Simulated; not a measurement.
The cost of calculations on NbSi3H9SeO3

NbSi3H9SeO3 has 17 atoms, and is taken here with a charge of +1 and with spin multiplicity 2. A run at the PBE0-D4/def2-SVP level (204 basis functions) needed 37 s, on 4 threads of an Arm Neoverse V2.

Neighbour distances: Nb–Se 2.31 Å, Nb–O 1.89 Å, Si–O 1.70 Å, Si–H 1.50 Å. Single points, computed with an electronic-structure code. Settings: def2-SVP (204 functions); unrestricted; no search from other starts; core potential. Each run used 4 threads of an Arm Neoverse V2.

Method     Energy (hartree)  Wall time  Notes
PBE-D4     −3556.34580       21 s       started from an earlier run
revPBE-D4  −3556.99963       21 s       started from an earlier run
PBE0-D4    −3556.45545       37 s

No ratio to PBE-D4 is drawn for PBE0-D4, since the runs differ in settings.

The PBE0-D4 run was launched with:
    dft run in.yaml --threads 4 --pin off --events-out ev --progress --plain --max-ram 4787MiB

Times are wall-clock times, each measured once on a shared host, where other jobs can slow it. The times of the program are those of a development build of December 2026. The results hold for the settings shown, and need not be converged.
